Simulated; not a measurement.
How long does CCSD(T) take for BAsNH7O2?

BAsNH7O2 has 12 atoms, and is taken here as neutral and with spin multiplicity 1. A run at the CCSD(T)/def2-TZVPP level (270 basis functions) needed 3.4 min, on 8 threads of an Arm Neoverse V1.

Neighbour distances include: B–O 1.37 to 1.38 Å, B–N 1.41 Å, As–H 1.52 Å, O–H 0.96 Å. No bond of normal length joins BNH4O2 and AsH3, which come within 2.64 Å. The geometry need not be a minimum. Single points, computed with an electronic-structure code. Each one ran with 8 threads of an Arm Neoverse V1.

Method     Basis                       Energy (hartree)  Correlation energy (hartree)  HOMO–LUMO gap (eV)  Wall time  Notes
LDA        def2-TZVPP (270 functions)  −2465.24844       –                             –                   0.90 s
PBE-D4     def2-TZVPP (270 functions)  −2469.77477       –                             –                   1.4 s
B97M-V     def2-TZVPP (270 functions)  −2469.92559       –                             –                   5.5 s
r²SCAN-D4  def2-TZVPP (270 functions)  −2470.25166       –                             –                   2.5 s
HF         STO-3G (45 functions)       −2439.26749       –                             –                   0.15 s
B3LYP-D4   def2-TZVPP (270 functions)  −2470.45002       –                             –                   1.8 s
PBE0-D4    def2-TZVPP (270 functions)  −2469.85218       –                             7.96                1.9 s
ωB97M-V    def2-TZVPP (270 functions)  −2470.16700       –                             –                   5.5 s
PBE-QIDH   def2-TZVPP (270 functions)  −2469.49577       –                             –                   3.7 s      13 frozen orbitals
MP2        def2-QZVPP (527 functions)  −2468.87148       −1.42707                      –                   16 s       13 frozen orbitals
RPA@PBE    def2-TZVPP (270 functions)  −2469.02620       −1.70465                      –                   4.0 s      13 frozen orbitals
CCSD(T)    def2-TZVPP (270 functions)  −2468.54049       −1.15298                      –                   3.4 min    13 frozen orbitals

On like hardware and at like settings, PBE-QIDH/def2-TZVPP took about 2.7 times as long as PBE-D4/def2-TZVPP, RPA@PBE/def2-TZVPP about 2.9 times and CCSD(T)/def2-TZVPP about 150 times. No ratio to PBE-D4/def2-TZVPP is drawn for MP2/def2-QZVPP, since the runs differ in settings.

The CCSD(T)/def2-TZVPP run was launched with:
    dft run in.yaml --threads 8 --pin off --events-out ev --progress --plain --max-ram 19148MiB

Times are wall-clock times, each measured once on a host shared with other jobs, which makes it rough. The program was a development build of December 2026, and later builds may differ in speed. Unless noted, its times include a search for a lower state from other starts. The results hold for the settings shown, and need not be converged.
